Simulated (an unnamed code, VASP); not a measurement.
# The cost of calculations on In2AlN3

The system is a crystal of composition In2AlN3. A relaxation of cell and atoms at the r²SCAN+rVV10 level (6 atoms, 6×6×8 k mesh) took 61 s in the unnamed code, on 2 threads of an Arm Neoverse V2.

Starting cell: 6 atoms, space group Cmmm, edges of 5.338, 5.338 and 3.343 Å, angles of 90°, 90° and 114.3°, 14.47 Å³ per atom. Relaxation of cell and atoms, computed with the unnamed code. Settings: plane waves to 500 eV with PAW; a 6×6×8 k mesh; no spin polarisation. r²SCAN+rVV10 took 61 s on 2 threads of an Arm Neoverse V2. Result: relaxed volume 14.36 Å³/atom, no gap.

The cell is the same as at the start above. Single point with forces and stress, computed with VASP 6.6.1. Settings: plane waves to 600 eV with PAW (Al, In_d, N); a 6×6×6 k mesh; no spin polarisation; PBEsol. Result: no gap, pressure 0.1 GPa, largest force 0.037 eV/Å.

The r²SCAN+rVV10 run was launched with `dft run input.yaml --threads 2 --pin off --max-ram 2211MiB --backend cpu --events-out ev --progress --plain --runs-dir out`.

Each time is the wall time of a single run on a host shared with other jobs, which makes it rough. The times of the unnamed code are those of a development build of December 2026. The results hold for the settings shown, and need not be converged.
